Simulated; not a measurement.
GaSi2H4ClF: results and run times by method

GaSi2H4ClF (SMILES F[SiH2][Ga]([SiH2+])[Cl]) has 9 atoms, and is taken here with a charge of +1 and with spin multiplicity 1. A run at the r²SCAN-D4/def2-SVP level (120 basis functions) took 1.8 s, on 2 threads of an Intel Xeon Platinum 8375C (Ice Lake). Every run below took under ten seconds.

Neighbour distances: Ga–Cl 2.09 Å, Ga–Si 2.47 to 2.74 Å, Si–F 1.63 Å, Si–H 1.46 to 1.48 Å. Single points, run with an electronic-structure code. Each run used 2 threads of an Intel Xeon Platinum 8375C (Ice Lake).

Method     Basis                     Energy (hartree)  HOMO–LUMO gap (eV)  Wall time  Notes
r²SCAN-D4  def2-SVP (120 functions)  −3065.28155       2.36                1.8 s      no search from other starts
HF         STO-3G (54 functions)     −3026.90063       –                   0.42 s

No ratio is drawn from the two times, since the runs differ in settings.

The r²SCAN-D4/def2-SVP run was launched with:
    dft run input.yaml --threads 2 --pin off --max-ram 4350MiB --events-out events.jsonl --progress --plain --runs-dir runs

Each time is the wall time of a single run on a host shared with other jobs, which makes it rough. The program was a development build of December 2026, and later builds may differ in speed. Unless noted, its times include a search for a lower state from other starts. Results belong to these settings; their convergence is not shown here.
